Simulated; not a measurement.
# What BLYP and CCSD(T) cost for WH3O3F3

WH3O3F3 (SMILES [OH][W]([OH])([OH])([F])([F])[F]) has 10 atoms, and is taken here as neutral and with spin multiplicity 1. A run at the CCSD(T)/def2-SVP level (131 basis functions) needed 60 s, on 4 threads of an Arm Neoverse V1.

Neighbour distances: W–F 1.88 Å, W–O 1.86 Å, O–H 0.96 Å. Single points, run with an electronic-structure code. Settings: core potential. Each run used 4 threads of an Arm Neoverse V1.

| Method | Basis | Energy (hartree) | Correlation energy (hartree) | HOMO–LUMO gap (eV) | Dipole (D) | Wall time | Notes |
| --- | --- | --- | --- | --- | --- | --- | --- |
| BLYP-D4 | def2-TZVPP (284 functions) | −594.59763 | – | 4.71 | – | 4.5 s |  |
| revPBE-D4 | def2-TZVPP (284 functions) | −594.55016 | – | 4.75 | – | 4.7 s |  |
| B97M-V | def2-TZVPP (284 functions) | −594.45813 | – | 5.28 | – | 18 s |  |
| r²SCAN-D4 | def2-TZVPP (284 functions) | −594.45751 | – | 5.16 | 2.25 | 10 s | also forces |
| HSE06-D4 | def2-TZVPP (284 functions) | −594.06671 | – | 6.36 | – | 7.5 s |  |
| PBE0-D4 | def2-TZVPP (284 functions) | −594.08959 | – | 7.15 | – | 6.5 s |  |
| r²SCANh-D4 | def2-TZVPP (284 functions) | −594.38985 | – | 6.07 | – | 10 s |  |
| PBE-QIDH | def2-TZVPP (284 functions) | −593.91441 | – | – | – | 14 s | 6 frozen orbitals |
| MP2 | def2-TZVPP (284 functions) | −593.49371 | −1.98781 | – | – | 8.5 s | 6 frozen orbitals |
| RPA@PBE | def2-TZVPP (284 functions) | −594.28079 | −2.91663 | – | – | 17 s | 6 frozen orbitals |
| CCSD(T) | def2-SVP (131 functions) | −592.32525 | −1.53376 | – | – | 60 s | 6 frozen orbitals |

With matching settings and hardware, PBE-QIDH/def2-TZVPP took about 3.0 times as long as BLYP-D4/def2-TZVPP, MP2/def2-TZVPP about 1.9 times and RPA@PBE/def2-TZVPP about 3.7 times. No ratio to BLYP-D4/def2-TZVPP is drawn for r²SCAN-D4/def2-TZVPP or CCSD(T)/def2-SVP, since the runs differ in settings.

The CCSD(T)/def2-SVP run was launched with `dft run in.yaml --threads 4 --pin off --events-out ev --progress --plain --max-ram 11315MiB`.

Each time is the wall time of a single run on a host shared with other jobs, which makes it rough. The times of the program are those of a development build of December 2026. Unless noted, its times include a search for a lower state from other starts. The results hold for the settings shown, and need not be converged.
